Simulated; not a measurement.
BSi2H7Se at 12 levels of theory: results, times and hardware

BSi2H7Se (SMILES B[Se][SiH2][SiH3]) has 11 atoms, and is taken here as neutral and with spin multiplicity 1. A run at the CCSD(T)/def2-TZVPP level (261 basis functions) needed 53 s, on 4 threads of an Intel Xeon 6975P-C (Granite Rapids). Every run below took under a minute.

Neighbour distances include: Si–Se 2.30 Å, B–Se 1.91 Å, Si–Si 2.34 Å, Si–H 1.49 Å. Single points, computed with an electronic-structure code. Each run used 4 threads of an Intel Xeon 6975P-C (Granite Rapids).

Method        Basis                       Energy (hartree)  Correlation energy (hartree)  HOMO–LUMO gap (eV)  Dipole (D)  Wall time  Notes
LDA           def2-TZVPP (261 functions)  −3003.55105       –                             3.90                –           0.95 s
BLYP-D4       def2-TZVPP (261 functions)  −3009.66576       –                             4.02                –           1.4 s
B97M-V        def2-TZVPP (261 functions)  −3009.07059       –                             4.52                –           5.5 s
r²SCAN-D4     def2-TZVPP (261 functions)  −3009.56181       –                             4.51                1.00        2.8 s      also forces
CAM-B3LYP-D4  def2-TZVPP (261 functions)  −3009.76377       –                             8.20                –           2.7 s
HSE06-D4      def2-TZVPP (261 functions)  −3009.07000       –                             5.15                –           2.6 s
PBE0-D4       def2-TZVPP (261 functions)  −3009.08337       –                             5.91                –           2.4 s
PBE-QIDH      def2-TZVPP (261 functions)  −3008.58339       –                             –                   –           5.0 s      20 frozen orbitals
MP2           def2-QZVPP (496 functions)  −3007.55128       −0.95938                      –                   –           19 s       20 frozen orbitals
RPA@PBE       def2-TZVPP (261 functions)  −3007.59148       −1.13013                      –                   –           4.3 s      20 frozen orbitals
CCSD(T)       def2-TZVPP (261 functions)  −3007.24150       −0.71575                      –                   –           53 s       20 frozen orbitals
CCSDT         STO-3G (48 functions)       −2973.46964       −0.20148                      –                   –           18 s       no frozen orbitals

With matching settings and hardware, PBE-QIDH/def2-TZVPP took about 3.5 times as long as BLYP-D4/def2-TZVPP, RPA@PBE/def2-TZVPP about 3.0 times and CCSD(T)/def2-TZVPP about 38 times. No ratio to BLYP-D4/def2-TZVPP is drawn for r²SCAN-D4/def2-TZVPP, MP2/def2-QZVPP or CCSDT/STO-3G, since the runs differ in settings.

The CCSD(T)/def2-TZVPP run was launched with:
    dft run in.yaml --threads 4 --pin off --events-out ev --progress --plain --max-ram 10444MiB

Each time is the wall time of a single run on a shared host, where other jobs can slow it. The times of the program are those of a development build of December 2026. Unless noted, its times include a search for a lower state from other starts. The results hold for the settings shown, and need not be converged.
